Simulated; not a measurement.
# The cost of calculations on ZrN2

ZrN2 has 3 atoms, and is taken here as neutral and with spin multiplicity 1. A run at the CCSDT(Q)/def2-TZVPP level (118 basis functions) needed 41 s, on one NVIDIA H100 GPU and 2 threads of an AMD EPYC 7R13 (Zen 3). Every run below took under five minutes.

Neighbour distances: Zr–N 2.05 Å, N–N 1.12 Å. The geometry need not be a minimum. Single points, run with an electronic-structure code. Settings: core potential.

| Method | Basis | Energy (hartree) | Correlation energy (hartree) | Dipole (D) | Wall time | Hardware | Notes |
| --- | --- | --- | --- | --- | --- | --- | --- |
| PBE | def2-TZVPP (118 functions) | −156.39537 | – | – | 19 s | 1 × NVIDIA H100 + 2 threads, AMD EPYC 7R13 (Zen 3) | unrestricted |
| B97M-V | def2-TZVPP (118 functions) | −156.47742 | – | – | 80 s | 1 × NVIDIA H100 + 2 threads, AMD EPYC 7R13 (Zen 3) | unrestricted |
| r²SCAN | def2-TZVPP (118 functions) | −156.46298 | – | 2.66 | 40 s | 1 × NVIDIA H100 + 2 threads, AMD EPYC 7R13 (Zen 3) | unrestricted; also forces |
| HF | def2-TZVPP (118 functions) | −155.39928 | – | – | 52 s | 1 thread, AMD EPYC 7R13 (Zen 3) | unrestricted |
| B3LYP | def2-TZVPP (118 functions) | −156.51235 | – | – | 15 s | 1 × NVIDIA H100 + 2 threads, AMD EPYC 7R13 (Zen 3) | unrestricted |
| PBE0 | def2-TZVPP (118 functions) | −156.35664 | – | 2.47 | 30 s | 1 × NVIDIA H100 + 2 threads, AMD EPYC 7R13 (Zen 3) | unrestricted; also forces |
| r²SCANh | def2-TZVPP (118 functions) | −156.43775 | – | – | 39 s | 1 × NVIDIA H100 + 2 threads, AMD EPYC 7R13 (Zen 3) | unrestricted |
| B2PLYP | def2-TZVPP (118 functions) | −156.25768 | – | – | 37 s | 1 × NVIDIA H100 + 2 threads, AMD EPYC 7R13 (Zen 3) | 6 frozen orbitals; unrestricted |
| MP2 | def2-SVP (59 functions) | −155.59889 | −0.39094 | – | 2.9 s | 1 thread, Arm Neoverse V1 | 6 frozen orbitals |
| RPA@PBE | def2-TZVPP (118 functions) | −156.08988 | −0.73376 | – | 66 s | 1 × NVIDIA H100 + 2 threads, AMD EPYC 7R13 (Zen 3) | 6 frozen orbitals; unrestricted |
| CCSD(T) | def2-TZVPP (118 functions) | −155.86586 | −0.51156 | – | 19 s | 1 × NVIDIA H100 + 2 threads, AMD EPYC 7R13 (Zen 3) | 6 frozen orbitals; also forces |
| CCSDT(Q) | def2-TZVPP (118 functions) | −155.87286 | −0.51855 | – | 41 s | 1 × NVIDIA H100 + 2 threads, AMD EPYC 7R13 (Zen 3) | 6 frozen orbitals |

No ratio to PBE/def2-TZVPP is drawn for the higher levels, because of different hardware or settings or searches for a lower state. ⟨S²⟩ of the unrestricted determinant reaches 1.88, against 0.00 for a pure spin state. CCSDT(Q)/def2-TZVPP lies 7.00 millihartree below CCSD(T)/def2-TZVPP.

The CCSDT(Q)/def2-TZVPP run was launched with `dft run in.yaml --threads 2 --pin off --events-out ev --progress --plain --max-ram 16896MiB --backend cuda --devices 0, --max-vram 18GiB`.

Each time is the wall time of a single run on a shared host, where other jobs can slow it. Other jobs may have used the GPU too. The times of the program are those of a development build of December 2026. Unless noted, its times include a search for a lower state from other starts. Results belong to these settings; their convergence is not shown here.
